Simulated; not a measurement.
# C3H7B at 2 levels of theory: results, times and hardware

C3H7B has 11 atoms, and is taken here with a charge of +1 and with spin multiplicity 2. A run at the BHLYP/ANO-RCC-VTZP level (218 basis functions) took 3.9 min, on 2 threads of an AMD EPYC 7B13 (Zen 3). Every run below took under five minutes.

Neighbour distances: C–C 1.55 Å, B–C 1.53 to 1.54 Å, C–H 1.09 to 1.10 Å. Single points, computed with an electronic-structure code. Settings: unrestricted. Each one ran with 2 threads of an AMD EPYC 7B13 (Zen 3).
- BHLYP (ANO-RCC-VTZP, 218 functions; scalar-relativistic; also forces): 3.9 min; energy −143.01855 hartree
- ωB97 (STO-3G, 27 functions): 2.7 s; energy −141.29969 hartree

No ratio is drawn from the two times, since the runs differ in settings.

The BHLYP/ANO-RCC-VTZP run was launched with `dft run in.yaml --threads 2 --pin off --events-out ev --progress --plain --max-ram 4352MiB`.

Each time is the wall time of a single run on a host shared with other jobs, which makes it rough. The program was a development build of December 2026, and later builds may differ in speed. Unless noted, its times include a search for a lower state from other starts. Results belong to these settings; their convergence is not shown here.
